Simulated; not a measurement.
# CH8O2Si2 at 8 levels of theory: results, times and hardware

CH8O2Si2 (SMILES C[SiH2][SiH](O)O) has 13 atoms, and is taken here as neutral and with spin multiplicity 1. A run at the CCSD(T)/def2-TZVPP level (289 basis functions) needed 2.7 s, on one NVIDIA H100 GPU and 2 threads of an AMD EPYC 7R13 (Zen 3). Every run below took under ten seconds.

Neighbour distances include: Si–Si 2.34 Å, Si–O 1.65 Å, Si–C 1.88 Å, Si–H 1.49 to 1.50 Å. Single points, run with an electronic-structure code. Hardware for each run: one NVIDIA H100 GPU and 2 threads of an AMD EPYC 7R13 (Zen 3).

| Method | Basis | Energy (hartree) | Correlation energy (hartree) | HOMO–LUMO gap (eV) | Dipole (D) | Wall time | Notes |
| --- | --- | --- | --- | --- | --- | --- | --- |
| PBE-D4 | def2-TZVPP (289 functions) | −772.04524 | – | 5.63 | 2.16 | 1.5 s | also forces |
| r²SCAN-D4 | def2-TZVPP (289 functions) | −772.41263 | – | 6.28 | 2.22 | 1.7 s | also forces |
| B3LYP-D4 | def2-TZVPP (289 functions) | −772.62834 | – | 7.25 | 2.25 | 1.7 s | also forces |
| PBE0-D4 | def2-TZVPP (289 functions) | −772.11318 | – | 7.67 | – | 1.5 s |  |
| ωB97X-V | def2-TZVPP (289 functions) | −772.40928 | – | 11.94 | – | 1.7 s |  |
| B2PLYP | def2-TZVPP (289 functions) | −772.18405 | – | – | – | 1.8 s | 13 frozen orbitals |
| MP2 | def2-QZVPP (551 functions) | −771.34085 | −0.97794 | – | – | 2.5 s | 13 frozen orbitals |
| CCSD(T) | def2-TZVPP (289 functions) | −771.32600 | −0.99090 | – | – | 2.7 s | 13 frozen orbitals |

No ratio to PBE-D4/def2-TZVPP is drawn for the higher levels, because of different settings or a GPU on a shared host.

The CCSD(T)/def2-TZVPP run was launched with `dft run in.yaml --threads 2 --pin off --events-out ev --progress --plain --max-ram 31744MiB --backend cuda --devices 0, --max-vram 18GiB`.

Times are wall-clock times, each measured once on a host shared with other jobs, which makes it rough. Other jobs may have used the GPU too. The times of the program are those of a development build of December 2026. Unless noted, its times include a search for a lower state from other starts. The results hold for the settings shown, and need not be converged.
